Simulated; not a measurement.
# What PBE and B3LYP cost for C2LiO

C2LiO has 4 atoms, and is taken here as neutral and with spin multiplicity 2. A run at the B3LYP-D4/def2-TZVPP level (112 basis functions) finished in 2.2 min, on 2 threads of an Intel Xeon Platinum 8375C (Ice Lake). Every run below took under ten minutes.

Neighbour distances: C–O 1.13 Å, Li–O 2.05 Å, Li–C 1.92 Å. Single points, computed with an electronic-structure code. Settings: def2-TZVPP (112 functions); unrestricted. Each run used 2 threads of an Intel Xeon Platinum 8375C (Ice Lake).

| Method | Energy (hartree) | Wall time |
| --- | --- | --- |
| PBE-D4 | −158.58016 | 1.7 min |
| r²SCAN-D4 | −158.69773 | 79 s |
| B3LYP-D4 | −158.79792 | 2.2 min |
| PBE0-D4 | −158.58559 | 2.5 min |
| ωB97M-V | −158.72857 | 5.2 min |

No ratio to PBE-D4 is drawn for the higher levels, because of searches for a lower state. ⟨S²⟩ of the unrestricted determinant reaches 1.75, against 0.75 for a pure spin state.

The B3LYP-D4 run was launched with `dft run in.yaml --threads 2 --pin off --events-out ev --progress --plain --max-ram 4352MiB`.

Each time is the wall time of a single run on a shared host, where other jobs can slow it. The times of the program are those of a development build of December 2026. Unless noted, its times include a search for a lower state from other starts. Results belong to these settings; their convergence is not shown here.
